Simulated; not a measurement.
# ZnSiH4: results and run times by method

ZnSiH4 has 6 atoms, and is taken here as neutral and with spin multiplicity 1. A run at the CCSD(T)/def2-TZVPP level (162 basis functions) finished in 20 s, on 2 threads of an Arm Neoverse V2. Every run below took under a minute.

Neighbour distances: Zn–Si 2.43 Å, Si–H 1.53 Å, H–H 0.75 Å. No bond of normal length joins ZnSiH2 and H2, which come within 3.51 Å. Single points, run with an electronic-structure code. Settings: def2-TZVPP (162 functions). Each run used 2 threads of an Arm Neoverse V2.

| Method | Energy (hartree) | Correlation energy (hartree) | HOMO–LUMO gap (eV) | Wall time | Notes |
| --- | --- | --- | --- | --- | --- |
| PBE-D4 | −2070.79338 | – | – | 1.2 s |  |
| r²SCAN-D4 | −2071.16079 | – | – | 2.9 s |  |
| B3LYP-D4 | −2071.30197 | – | – | 2.0 s |  |
| PBE0-D4 | −2070.83448 | – | 3.55 | 1.8 s |  |
| ωB97M-V | −2071.07164 | – | – | 6.5 s |  |
| CCSD(T) | −2069.63208 | −0.66493 | – | 20 s | 14 frozen orbitals |

On like hardware and at like settings, r²SCAN-D4 took about 2.4 times as long as PBE-D4, ωB97M-V about 5.4 times and CCSD(T) about 16 times.

The CCSD(T) run was launched with `dft run in.yaml --threads 2 --pin off --events-out ev --progress --plain --max-ram 4352MiB`.

Times are wall-clock times, each measured once on a shared host, where other jobs can slow it. The program was a development build of December 2026, and later builds may differ in speed. Unless noted, its times include a search for a lower state from other starts. The results hold for the settings shown, and need not be converged.
